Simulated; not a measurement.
# What MP2 and CCSD(T) cost for C2H2OSn

C2H2OSn (SMILES [CH]1[CH]=[Sn+][O]1) has 6 atoms, and is taken here with a charge of +1 and with spin multiplicity 2. A run at the CCSD(T)/def2-SVP level (78 basis functions) needed 34 s, on 1 thread of an Arm Neoverse V1. Every run below took under a minute.

Neighbour distances include: Sn–O 2.31 Å, Sn–C 2.25 Å, C–O 1.27 Å, C–C 1.43 Å. Single points, run with an electronic-structure code. Settings: unrestricted; core potential. Each run used 1 thread of an Arm Neoverse V1.

| Method | Basis | Energy (hartree) | Correlation energy (hartree) | Wall time | Notes |
| --- | --- | --- | --- | --- | --- |
| MP2 | def2-TZVPP (171 functions) | −365.68452 | −0.78752 | 40 s | 7 frozen orbitals |
| CCSD(T) | def2-SVP (78 functions) | −365.24454 | −0.53473 | 34 s | 7 frozen orbitals |

No ratio is drawn from the two times, since the runs differ in settings.

The CCSD(T)/def2-SVP run was launched with `dft run input.yaml --threads 1 --pin off --max-ram 2610MiB --events-out events.jsonl --progress --plain --runs-dir runs`.

Each time is the wall time of a single run on a shared host, where other jobs can slow it. The times of the program are those of a development build of December 2026. Unless noted, its times include a search for a lower state from other starts. Results belong to these settings; their convergence is not shown here.
